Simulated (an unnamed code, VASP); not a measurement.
# How long does HSE06 take for Mg32HS32?

The system is a supercell of composition Mg32HS32 with a charge of +1 per cell. A run at the HSE06 level (65 atoms, 1×1×1 shifted k mesh) needed 19 min in VASP, with 1 MPI rank on an AMD EPYC 9R45 (Zen 5).

Cell: 65 atoms, edges of 10.364 Å, angles of 90°, 17.13 Å³ per atom. Single points with forces and stress, run with VASP 6.6.1. Settings: plane waves to 400 eV with PAW (H, Mg, S); a 1×1×1 shifted k mesh; no spin polarisation; symmetry off. Each one ran with 1 MPI rank on an AMD EPYC 9R45 (Zen 5).

| Method | Largest force (eV/Å) | Wall time | Notes |
| --- | --- | --- | --- |
| PBEsol | 0.037 | 4.0 min |  |
| HSE06 | 0.544 | 19 min | PRECFOCK = Fast; also fields on a grid |

No ratio is drawn from the two times, since the runs differ in settings. The time of HSE06 includes a first step with PBE, which took 3.3 min.

The cell is the same as above. Single point with forces, populations and analysis of states, run with the unnamed code. Settings: plane waves to 420 eV with PAW; a 1×1×1 shifted k mesh; no spin polarisation; symmetry off. HSE06 result: gap 4.48 eV, largest force 0.512 eV/Å.

The forces show that the atoms are well away from equilibrium.

Each step of the HSE06 (VASP) run was launched with `mpirun -np 1 vasp_std > vasp.out`.

Each time is the wall time of a single run on a shared host, where other jobs can slow it. The unnamed code was a development build of December 2026. Gaps lie between the cell's highest filled and lowest empty level on the k mesh. Results belong to these settings; their convergence is not shown here.
